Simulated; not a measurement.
# The cost of calculations on C2H2GaSn

C2H2GaSn (SMILES C#[C][Sn][GaH+]) has 6 atoms, and is taken here with a charge of +1 and with spin multiplicity 1. A run at the r²SCAN-D4/def2-SVP level (96 basis functions) needed 3.0 s, on 1 thread of an Arm Neoverse V1. Every run below took under ten seconds.

Neighbour distances include: Ga–Sn 2.86 Å, Sn–C 2.14 Å, C–C 1.22 Å, Ga–H 1.71 Å. Single points, computed with an electronic-structure code. Hardware for each run: 1 thread of an Arm Neoverse V1.

| Method | Basis | Energy (hartree) | Wall time | Notes |
| --- | --- | --- | --- | --- |
| r²SCAN-D4 | def2-SVP (96 functions) | −2215.93847 | 3.0 s | no search from other starts; core potential |
| HF | STO-3G (57 functions) | −7939.84644 | 7.2 s |  |

No ratio is drawn from the two times, since the runs differ in settings.

The r²SCAN-D4/def2-SVP run was launched with `dft run input.yaml --threads 1 --pin off --max-ram 2610MiB --events-out events.jsonl --progress --plain --runs-dir runs`.

Each time is the wall time of a single run on a host shared with other jobs, which makes it rough. The times of the program are those of a development build of December 2026. Unless noted, its times include a search for a lower state from other starts. Results belong to these settings; their convergence is not shown here.
